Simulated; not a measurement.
CHOSi at 13 levels of theory: results, times and hardware

CHOSi has 4 atoms, and is taken here as neutral and with spin multiplicity 4, which need not be its ground state. A run at the CCSD(T)/def2-QZVPP level (214 basis functions) took 31 s, on 4 threads of an AMD EPYC 9R45 (Zen 5). Every run below took under five minutes.

Neighbour distances: Si–O 1.86 Å, Si–C 1.75 Å, C–O 1.33 Å, C–H 1.09 Å. Single points, run with an electronic-structure code. Settings: unrestricted.

Method    Basis                       Energy (hartree)  Correlation energy (hartree)  Dipole (D)  Wall time  Hardware                                            Notes
PBE       cc-pVDZ (51 functions)      −402.93572        –                             –           3.5 s      1 thread, Arm Neoverse V2
revPBE    cc-pVDZ (51 functions)      −403.12058        –                             –           3.5 s      1 thread, Arm Neoverse V2
r²SCAN    cc-pVDZ (51 functions)      −403.12590        –                             1.02        7.5 s      1 thread, Arm Neoverse V2                           also forces
HF        cc-pVDZ (51 functions)      −402.05165        –                             –           0.69 s     1 thread, Arm Neoverse V2
B3LYP     cc-pVDZ (51 functions)      −403.21874        –                             –           1.9 s      1 thread, Arm Neoverse V2
BHLYP     cc-pVDZ (51 functions)      −403.13859        –                             –           1.9 s      1 thread, Arm Neoverse V2
PBE0      cc-pVDZ (51 functions)      −402.95900        –                             1.10        2.2 s      1 thread, Arm Neoverse V2                           also forces
B2PLYP    cc-pVDZ (51 functions)      −402.97132        –                             –           2.4 s      1 thread, Arm Neoverse V2                           7 frozen orbitals
MP2       cc-pVDZ (51 functions)      −402.40473        −0.35308                      –           1.1 s      1 thread, Arm Neoverse V2                           7 frozen orbitals
RPA@PBE   cc-pVDZ (51 functions)      −402.60355        −0.58504                      –           6.5 s      1 thread, Arm Neoverse V2                           7 frozen orbitals
BCCD      cc-pVDZ (51 functions)      −402.42694        −0.37529                      –           7.0 s      1 thread, Arm Neoverse V2                           7 frozen orbitals
CCSD(T)   cc-pVDZ (51 functions)      −402.44299        −0.39134                      –           12 s       1 thread, Arm Neoverse V2                           7 frozen orbitals; also forces
CCSD(T)   def2-TZVPP (118 functions)  −402.59190        −0.48324                      –           15 s       1 × NVIDIA H100 + 2 threads, AMD EPYC 7R13 (Zen 3)  7 frozen orbitals
CCSD(T)   def2-QZVPP (214 functions)  −402.63781        −0.51463                      –           31 s       4 threads, AMD EPYC 9R45 (Zen 5)                    7 frozen orbitals
CCSDT(Q)  cc-pVDZ (51 functions)      −402.44573        −0.39407                      –           71 s       1 thread, Arm Neoverse V2                           7 frozen orbitals

No ratio to PBE/cc-pVDZ is drawn for the higher levels, because of different hardware or settings or searches for a lower state. CCSDT(Q)/cc-pVDZ lies 2.74 millihartree below CCSD(T)/cc-pVDZ.

The CCSD(T)/def2-QZVPP run was launched with:
    dft run in.yaml --threads 4 --pin off --events-out ev --progress --plain --max-ram 9574MiB

Times are wall-clock times, each measured once on a host shared with other jobs, which makes it rough. Other jobs may have used the GPU too. The program was a development build of December 2026, and later builds may differ in speed. Unless noted, its times include a search for a lower state from other starts. The results hold for the settings shown, and need not be converged.
